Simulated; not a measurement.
# How long does r²SCAN take for Ru2Bi3?

The system is a crystal of composition Ru2Bi3. A run at the r²SCAN level (5 atoms, 8×8×8 k mesh) needed 23 s, on 2 threads of an Intel Xeon Platinum 8259CL (Cascade Lake). Every run below took under ten minutes.

Starting cell: 10 atoms, space group I4/mmm, edges of 4.646, 4.646 and 10.237 Å, angles of 90°, 103.1° and 90°, 21.52 Å³ per atom. Relaxation of cell and atoms, computed with an electronic-structure code. Settings: plane waves to 420 eV with PAW; an 8×8×8 k mesh; no spin polarisation. PBEsol took 5.7 min on 2 threads of an Arm Neoverse V2. Result: relaxed volume 21.54 Å³/atom, no gap.

Another cell: 5 atoms, space group I4/mmm, edges of 8.075 Å, angles of 156.2°, 156.2° and 33.9°, 17.13 Å³ per atom. Single point with forces and stress, computed with an electronic-structure code. Settings: plane waves to 500 eV with PAW; an 8×8×8 k mesh; no spin polarisation. r²SCAN took 23 s on 2 threads of an Intel Xeon Platinum 8259CL (Cascade Lake). Result: no gap, pressure 43.2 GPa, largest force 2.254 eV/Å.

The forces show that the atoms are well away from equilibrium.

The r²SCAN run was launched with `dft run input.yaml --threads 2 --pin off --max-ram 5120MiB --backend cpu --events-out ev --progress --plain --runs-dir out`.

Each time is the wall time of a single run on a host shared with other jobs, which makes it rough. The times of the program are those of a development build of December 2026. Results belong to these settings; their convergence is not shown here.
